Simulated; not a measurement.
# How long does RPA@PBE take for CdI2?

CdI2 has 3 atoms, and is taken here as neutral and with spin multiplicity 3, which need not be its ground state. A run at the RPA@PBE/def2-TZVP level (140 basis functions) needed 3.4 s, on 4 threads of an Intel Xeon at 2.6 GHz, building on an earlier run.

Neighbour distances: I–I 3.34 Å, Cd–I 2.88 Å. Single points, run with an electronic-structure code. Settings: def2-TZVP (140 functions); unrestricted; no search from other starts; core potential; started from an earlier run. Hardware for each run: 4 threads of an Intel Xeon at 2.6 GHz.

| Method | Energy (hartree) | Correlation energy (hartree) | Wall time | Notes |
| --- | --- | --- | --- | --- |
| PBE-D4 | −763.20384 | – | 1.4 s |  |
| r²SCAN-D4 | −763.51076 | – | 2.9 s |  |
| HF | −760.23760 | – | 2.1 s |  |
| B3LYP-D4 | −763.47277 | – | 2.2 s |  |
| PBE0-D4 | −763.24176 | – | 2.7 s |  |
| ωB97M-V | −763.11253 | – | 8.0 s |  |
| B2PLYP | −762.73380 | – | 3.5 s | 8 frozen orbitals |
| MP2 | −761.70465 | −1.46705 | 2.3 s | 8 frozen orbitals |
| RPA@PBE | −762.04566 | −1.85883 | 3.4 s | 8 frozen orbitals |

No ratio to PBE-D4 is drawn for the higher levels, because of a start from an earlier run.

The RPA@PBE run was launched with `dft run in.yaml --threads 4 --pin off --events-out ev --progress --plain --max-ram 3916MiB`.

Each time is the wall time of a single run on a host shared with other jobs, which makes it rough. The times of the program are those of a development build of December 2026. Results belong to these settings; their convergence is not shown here.
